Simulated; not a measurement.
# C4H5NS at 2 levels of theory: results, times and hardware

C4H5NS has 11 atoms, and is taken here with a charge of −1 and with spin multiplicity 2. A run at the PBE0/def2-SVPD level (167 basis functions) needed 5.7 s, on 2 threads of an Intel Xeon. Every run below took under five minutes.

Neighbour distances: C–S 1.73 to 1.77 Å, C–N 1.31 to 1.37 Å, C–C 1.38 to 1.50 Å, C–H 1.10 to 1.11 Å. Single point, computed with an electronic-structure code. Settings: def2-SVPD (167 functions); unrestricted; no search from other starts. PBE0 took 5.7 s on 2 threads of an Intel Xeon. Result: energy −607.69139 hartree.

Another geometry was used too. Neighbour distances: C–S 1.65 to 1.77 Å, C–N 1.31 to 1.35 Å, C–C 1.35 to 1.49 Å, C–H 1.03 to 1.09 Å. The geometry need not be a minimum. Single point with forces, computed with an electronic-structure code. Settings: def2-TZVPD (276 functions); unrestricted; density fitting. B97M-V took 2.5 min on 4 threads of an Intel Xeon Platinum 8559C (Emerald Rapids). Result: energy −608.32580 hartree.

The PBE0/def2-SVPD run was launched with `dft run input.yaml --threads 2 --pin off --max-ram 4350MiB --events-out events.jsonl --progress --plain --runs-dir runs`.

Each time is the wall time of a single run on a host shared with other jobs, which makes it rough. The times of the program are those of a development build of December 2026. Unless noted, its times include a search for a lower state from other starts. The results hold for the settings shown, and need not be converged.
